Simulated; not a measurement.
# C10H11N3S: results and run times by method

C10H11N3S has 25 atoms, and is taken here with a charge of +1 and with spin multiplicity 2. A run at the B3LYP-D4/def2-SVP level (255 basis functions) took 16 s, on 4 threads of an Arm Neoverse V2, building on an earlier run. Every run below took under a minute.

Neighbour distances: C–S 1.79 to 1.84 Å, C–N 1.19 to 1.32 Å, C–C 1.40 to 1.41 Å, C–H 1.10 to 1.11 Å. No bond of normal length joins C8H11S and C2N3, which come within 2.45 Å. Single points, computed with an electronic-structure code. Settings: def2-SVP (255 functions); unrestricted; no search from other starts. Each one ran with 4 threads of an Arm Neoverse V2.
- PBE-D4 (started from an earlier run): 12 s; energy −948.40140 hartree
- B3LYP-D4 (started from an earlier run): 16 s; energy −949.27944 hartree
- PBE0-D4: 20 s; energy −948.45198 hartree

No ratio to PBE-D4 is drawn for B3LYP-D4 or PBE0-D4, because of different settings or a start from an earlier run.

The B3LYP-D4 run was launched with `dft run in.yaml --threads 4 --pin off --events-out ev --progress --plain --max-ram 6963MiB`.

Times are wall-clock times, each measured once on a host shared with other jobs, which makes it rough. The program was a development build of December 2026, and later builds may differ in speed. The results hold for the settings shown, and need not be converged.
